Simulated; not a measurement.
# CH5AlSe2: results and run times by method

CH5AlSe2 (SMILES [AlH3-][Se+]1C[Se]1) has 9 atoms, and is taken here as neutral and with spin multiplicity 1. A run at the r²SCAN-D4/def2-SVP level (121 basis functions) finished in 2.6 s, on 2 threads of an Intel Xeon Platinum 8488C (Sapphire Rapids).

Neighbour distances include: Se–Se 2.30 Å, Al–Se 2.61 Å, C–Se 1.92 to 1.93 Å, Al–H 1.56 to 1.58 Å. Single points, computed with an electronic-structure code. Each one ran with 2 threads of an Intel Xeon Platinum 8488C (Sapphire Rapids).

| Method | Basis | Energy (hartree) | Wall time | Notes |
| --- | --- | --- | --- | --- |
| r²SCAN-D4 | def2-SVP (121 functions) | −5085.85315 | 2.6 s | no search from other starts |
| HF | STO-3G (55 functions) | −5026.39850 | 0.85 s |  |

No ratio is drawn from the two times, since the runs differ in settings.

The r²SCAN-D4/def2-SVP run was launched with `dft run input.yaml --threads 2 --pin off --max-ram 4350MiB --events-out events.jsonl --progress --plain --runs-dir runs`.

Times are wall-clock times, each measured once on a host shared with other jobs, which makes it rough. The program was a development build of December 2026, and later builds may differ in speed. Unless noted, its times include a search for a lower state from other starts. Results belong to these settings; their convergence is not shown here.
